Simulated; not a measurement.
SiNSF: results and run times by method

SiNSF (SMILES N#[Si]SF) has 4 atoms, and is taken here as neutral and with spin multiplicity 1. A run at the r²SCAN-D4/def2-SVP level (64 basis functions) needed 1.5 s, on 1 thread of an Arm Neoverse V1. Every run below took under ten seconds.

Neighbour distances: Si–S 2.14 Å, S–F 1.67 Å, Si–N 1.56 Å. Single points, run with an electronic-structure code. Each run used 1 thread of an Arm Neoverse V1.

Method     Basis                    Energy (hartree)  Wall time  Notes
r²SCAN-D4  def2-SVP (64 functions)  −841.67022        1.5 s      no search from other starts
HF         STO-3G (28 functions)    −830.35789        0.18 s

No ratio is drawn from the two times, since the runs differ in settings.

The r²SCAN-D4/def2-SVP run was launched with:
    dft run input.yaml --threads 1 --pin off --max-ram 2610MiB --events-out events.jsonl --progress --plain --runs-dir runs

Times are wall-clock times, each measured once on a host shared with other jobs, which makes it rough. The program was a development build of December 2026, and later builds may differ in speed. Unless noted, its times include a search for a lower state from other starts. The results hold for the settings shown, and need not be converged.
